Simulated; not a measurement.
# What PBE and r²SCAN cost for Tl3CO3F

The system is a crystal of composition Tl3CO3F. A run at the r²SCAN level (16 atoms, 4×4×4 k mesh) finished in 43 s, on 1 thread of an AMD EPYC 9R45 (Zen 5).

Cell: 16 atoms, space group P2_1/m, edges of 7.629, 6.250 and 7.645 Å, angles of 90°, 119.9° and 90°, 19.75 Å³ per atom. Single points with forces, stress, populations and field gradients, computed with an electronic-structure code. Settings: a 4×4×4 k mesh; no spin polarisation. Hardware for each run: 1 thread of an AMD EPYC 9R45 (Zen 5).

| Method | Basis | Gap (eV) | Pressure (GPa) | Largest force (eV/Å) | Wall time | Notes |
| --- | --- | --- | --- | --- | --- | --- |
| PBE | PAW, 420 eV | 2.44 | −0.2 | 0.268 | 19 s |  |
| r²SCAN | PAW, 500 eV | 2.85 | −2.9 | 0.753 | 43 s | also fields on a grid |

No ratio is drawn from the two times, since the runs differ in settings.

The r²SCAN run was launched with `dft run input.yaml --threads 1 --pin off --max-ram 3072MiB --backend cpu --events-out ev --progress --plain --runs-dir out`.

Each time is the wall time of a single run on a shared host, where other jobs can slow it. The program was a development build of December 2026, and later builds may differ in speed. Gaps are read on the k mesh, which can miss the band edges. Results belong to these settings; their convergence is not shown here.
